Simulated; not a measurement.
Timings for C4H3CoGeO4: PBE, MP2 and more

C4H3CoGeO4 has 13 atoms, and is taken here as neutral and with spin multiplicity 3, which need not be its ground state. A run at the MP2/def2-SVP level (190 basis functions) needed 12 s, on 4 threads of an AMD EPYC 7R43 (Zen 3), building on an earlier run. Every run below took under a minute.

Neighbour distances: Co–Ge 2.48 Å, Co–C 1.81 to 1.99 Å, C–O 1.15 Å, Ge–H 1.54 to 1.55 Å. Single points, computed with an electronic-structure code. Settings: def2-SVP (190 functions); unrestricted; no search from other starts; started from an earlier run. Each one ran with 4 threads of an AMD EPYC 7R43 (Zen 3).

Method     Energy (hartree)  Correlation energy (hartree)  Wall time  Notes
LDA        −3904.94075       –                             2.7 s
PBE-D4     −3913.15385       –                             4.9 s
r²SCAN-D4  −3913.91871       –                             12 s
BHLYP-D4   −3913.77152       –                             14 s
PBE0-D4    −3913.13731       –                             9.5 s
MP2        −3910.45868       −1.94962                      12 s       22 frozen orbitals

No ratio to PBE-D4 is drawn for the higher levels, because of a start from an earlier run.

The MP2 run was launched with:
    dft run in.yaml --threads 4 --pin off --events-out ev --progress --plain --max-ram 4787MiB

Each time is the wall time of a single run on a shared host, where other jobs can slow it. The program was a development build of December 2026, and later builds may differ in speed. Results belong to these settings; their convergence is not shown here.
